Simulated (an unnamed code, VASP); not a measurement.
# What PBE and HSE06 cost for MgSi11N15

The system is a supercell of composition MgSi11N15. A run at the HSE06 level (27 atoms, 1×1×1 shifted k mesh) finished in 25 s in the unnamed code, on 8 threads of an Intel Xeon Platinum 8259CL (Cascade Lake), building on an earlier run.

Cell: 27 atoms, edges of 7.663, 7.663 and 5.852 Å, angles of 90°, 90° and 120°, 11.02 Å³ per atom. Single points with forces, run with the unnamed code. Settings: a 1×1×1 shifted k mesh; spin-polarised; total moment held. Hardware for each run: 8 threads of an Intel Xeon Platinum 8259CL (Cascade Lake).
- PBE (plane waves to 550 eV with PAW (an earlier set)): 3.6 s; gap 0.34 eV, largest force 0.027 eV/Å, net moment 1.00 μB
- r²SCAN (plane waves to 500 eV with PAW (an earlier set)): 8.0 s; gap 0.42 eV, largest force 0.319 eV/Å, net moment 1.00 μB
- HSE06 (plane waves to 420 eV with PAW (an earlier set); started from an earlier run; also populations, field gradients and analysis of states): 25 s; gap 0.99 eV, largest force 0.346 eV/Å, net moment 1.00 μB

No ratio to PBE is drawn for r²SCAN or HSE06, since the runs differ in settings. At one k point in this cell, the results of HSE06 may be off.

Cell: 27 atoms, edges of 7.663, 7.663 and 5.852 Å, angles of 90°, 90° and 120°, 11.02 Å³ per atom. Its atoms' positions may differ from those above. Single points with forces, stress and populations, run with VASP 6.6.1. Settings: a 1×1×1 k mesh; spin-polarised; total moment held.
- PBE (plane waves to 520 eV with PAW (Mg, N, Si)): pressure 3.5 GPa, largest force 0.035 eV/Å, net moment 1.00 μB
- r²SCANh (plane waves to 580 eV with PAW (Mg, N, Si); PRECFOCK = Fast; also fields on a grid): pressure −3.2 GPa, largest force 0.402 eV/Å, net moment 1.00 μB

The HSE06 run was launched with `dft run input.yaml --threads 8 --pin off --max-ram 18841MiB --backend cpu --events-out ev --progress --plain --runs-dir out`.

Times are wall-clock times, each measured once on a host shared with other jobs, which makes it rough. The unnamed code was a development build of December 2026, and later builds may differ in speed. With spin, its times can include a search for a lower state. Gaps lie between the cell's highest filled and lowest empty level on the k mesh. The 1×1×1 mesh is coarse, and a denser one would cost more. The results hold for the settings shown, and need not be converged.
